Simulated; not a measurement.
# Timings for Be3H12O3: PBE, PBE0 and more

Be3H12O3 has 18 atoms, and is taken here with a charge of −1 and with spin multiplicity 2. A run at the PBE0-D4/def2-TZVPD level (294 basis functions) needed 18 s, on 4 threads of an Intel Xeon Platinum 8488C (Sapphire Rapids). Every run below took under a minute.

Neighbour distances: Be–O 1.89 Å, O–H 0.98 Å, Be–H 1.38 Å. Single points, run with an electronic-structure code. Settings: def2-TZVPD (294 functions); unrestricted; no search from other starts. Each run used 4 threads of an Intel Xeon Platinum 8488C (Sapphire Rapids).
- PBE-D4 (started from an earlier run): 9.5 s; energy −276.86509 hartree
- LC-ωPBE (started from an earlier run): 9.5 s; energy −277.03669 hartree
- PBE0-D4: 18 s; energy −276.88547 hartree

No ratio to PBE-D4 is drawn for LC-ωPBE or PBE0-D4, because of different settings or a start from an earlier run. The highest filled level lies above zero in at least one run, where the extra charge is then held only by the finite basis.

The PBE0-D4 run was launched with `dft run in.yaml --threads 4 --pin off --events-out ev --progress --plain --max-ram 4787MiB`.

Each time is the wall time of a single run on a shared host, where other jobs can slow it. The times of the program are those of a development build of December 2026. The results hold for the settings shown, and need not be converged.
